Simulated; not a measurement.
How long does r²SCAN take for BaZrO3?

The system is a crystal of composition BaZrO3. A run at the r²SCAN level (10 atoms, 6×6×4 k mesh) finished in 39 s, on 1 thread of an Intel Xeon at 2.7 GHz. Every run below took under five minutes.

Cell: 10 atoms, space group Cmcm, edges of 6.720, 6.720 and 6.352 Å, angles of 90°, 90° and 144.1°, 16.82 Å³ per atom. Single points with forces and stress, run with an electronic-structure code. Settings: a 6×6×4 k mesh; no spin polarisation. Each one ran with 1 thread of an Intel Xeon at 2.7 GHz.

Method  Basis        Gap (eV)  Pressure (GPa)  Largest force (eV/Å)  Wall time  Notes
PBE     PAW, 420 eV  2.73      0.0             0.006                 3.6 min    also bands on a path, DOS, Bader charges, populations and fields on a grid
r²SCAN  PAW, 500 eV  3.15      −2.0            0.179                 39 s

No ratio is drawn from the two times, since the runs differ in settings.

The r²SCAN run was launched with:
    dft run input.yaml --threads 1 --pin off --max-ram 2560MiB --backend cpu --events-out ev --progress --plain --runs-dir out

Times are wall-clock times, each measured once on a host shared with other jobs, which makes it rough. The times of the program are those of a development build of December 2026. Gaps are read on the k mesh, which can miss the band edges. Results belong to these settings; their convergence is not shown here.
